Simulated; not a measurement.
How long does r²SCAN take for C2H6MgSn?

C2H6MgSn (SMILES [CH2]1[CH2][SnH2][Mg]1) has 10 atoms, and is taken here as neutral and with spin multiplicity 1. A run at the r²SCAN-D4/def2-SVP level (102 basis functions) needed 1.8 s, on 2 threads of an Intel Xeon at 2.7 GHz. Every run below took under ten seconds.

Neighbour distances include: Mg–Sn 2.75 Å, Sn–C 2.34 Å, Mg–C 2.20 Å, C–C 1.46 Å. Single points, computed with an electronic-structure code. Each one ran with 2 threads of an Intel Xeon at 2.7 GHz.

Method     Basis                     Energy (hartree)  Wall time  Notes
r²SCAN-D4  def2-SVP (102 functions)  −494.00221        1.8 s      no search from other starts; core potential
HF         STO-3G (52 functions)     −6238.61945       0.63 s

No cost ratio is given, since the runs differ in settings.

The r²SCAN-D4/def2-SVP run was launched with:
    dft run input.yaml --threads 2 --pin off --max-ram 4350MiB --events-out events.jsonl --progress --plain --runs-dir runs

Times are wall-clock times, each measured once on a shared host, where other jobs can slow it. The program was a development build of December 2026, and later builds may differ in speed. Unless noted, its times include a search for a lower state from other starts. Results belong to these settings; their convergence is not shown here.
